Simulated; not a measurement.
# ZnH4O2F2: results and run times by method

ZnH4O2F2 has 9 atoms, and is taken here as neutral and with spin multiplicity 1. A geometry optimisation at the B3LYP-D4/def2-SVP level (107 basis functions) took 42 s, on 2 threads of an Intel Xeon Platinum 8259CL (Cascade Lake). Every run below took under a minute.

Neighbour distances at the start: Zn–F 1.78 Å, Zn–O 1.78 Å, F–H 0.91 Å, O–H 0.97 Å. No bond of normal length joins ZnHOF, H2O and HF, which come within 2.16 Å. Geometry optimisation, computed with an electronic-structure code. Settings: def2-SVP (107 functions). B3LYP-D4 took 42 s on 2 threads of an Intel Xeon Platinum 8259CL (Cascade Lake). Result: energy −2131.54044 hartree, dipole 1.58 D.

Neighbour distances at the start: Zn–F 1.77 Å, Zn–O 1.77 Å, F–H 0.91 Å, O–H 0.95 to 0.96 Å. No bond of normal length joins ZnHOF, H2O and HF, which come within 2.16 Å. Geometry optimisation, run with an electronic-structure code. Settings: def2-SVP (107 functions). BHLYP-D4 took 36 s on 2 threads of an Arm Neoverse V2. Result: energy −2131.30195 hartree, dipole 4.49 D.

The B3LYP-D4 run was launched with `dft run input.yaml --threads 2 --pin off --max-ram 3072MiB --backend cpu --events-out ev --progress --plain --runs-dir out`.

Times are wall-clock times, each measured once on a host shared with other jobs, which makes it rough. The times of the program are those of a development build of December 2026. Unless noted, its times include a search for a lower state from other starts. Results belong to these settings; their convergence is not shown here.
